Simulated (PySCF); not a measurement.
# What PBE0 and HSE06 cost for C5H8O2

C5H8O2 (SMILES C=COC=COC) has 15 atoms, and is taken here as neutral and with spin multiplicity 1. A TDDFT calculation at the HSE06/def2-SVPD level (210 basis functions) needed 39 s in PySCF, on 1 thread of an Arm Neoverse V2. Every run below took under a minute.

Neighbour distances: C–O 1.35 to 1.41 Å, C–C 1.32 to 1.33 Å, C–H 1.07 to 1.09 Å. TDDFT calculations with polarisability, computed with PySCF 2.14.0 (with in-house routines). Settings: def2-SVPD (210 functions); density fitting. Each one ran with 1 thread of an Arm Neoverse V2.

| Method | Lowest singlet excitation (eV) | HOMO–LUMO gap (eV) | Wall time | Notes |
| --- | --- | --- | --- | --- |
| HSE06 | 5.47 | 5.65 | 39 s | 3 singlets and 2 triplets; also fields on a grid |
| PBE0 | 5.52 | 6.43 | 25 s | 6 singlets and 2 triplets |

No ratio is drawn from the two times, since the runs differ in settings.

Each time is the wall time of a single run on a shared host, where other jobs can slow it. Results belong to these settings; their convergence is not shown here.
